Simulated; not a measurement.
# How long does r²SCAN take for C4H8OSi?

C4H8OSi (SMILES C=CO[SiH2]C=C) has 14 atoms, and is taken here as neutral and with spin multiplicity 1. A run at the r²SCAN-D4/def2-SVP level (128 basis functions) took 3.0 s, on 2 threads of an Arm Neoverse V1.

Neighbour distances include: Si–O 1.64 Å, Si–C 1.89 Å, C–O 1.34 Å, C–C 1.32 Å. Single points, run with an electronic-structure code. Hardware for each run: 2 threads of an Arm Neoverse V1.

| Method | Basis | Energy (hartree) | Wall time | Notes |
| --- | --- | --- | --- | --- |
| r²SCAN-D4 | def2-SVP (128 functions) | −521.50295 | 3.0 s | no search from other starts |
| HF | STO-3G (42 functions) | −513.65999 | 0.22 s |  |

No cost ratio is given, since the runs differ in settings.

The r²SCAN-D4/def2-SVP run was launched with `dft run input.yaml --threads 2 --pin off --max-ram 4350MiB --events-out events.jsonl --progress --plain --runs-dir runs`.

Each time is the wall time of a single run on a host shared with other jobs, which makes it rough. The program was a development build of December 2026, and later builds may differ in speed. Unless noted, its times include a search for a lower state from other starts. Results belong to these settings; their convergence is not shown here.
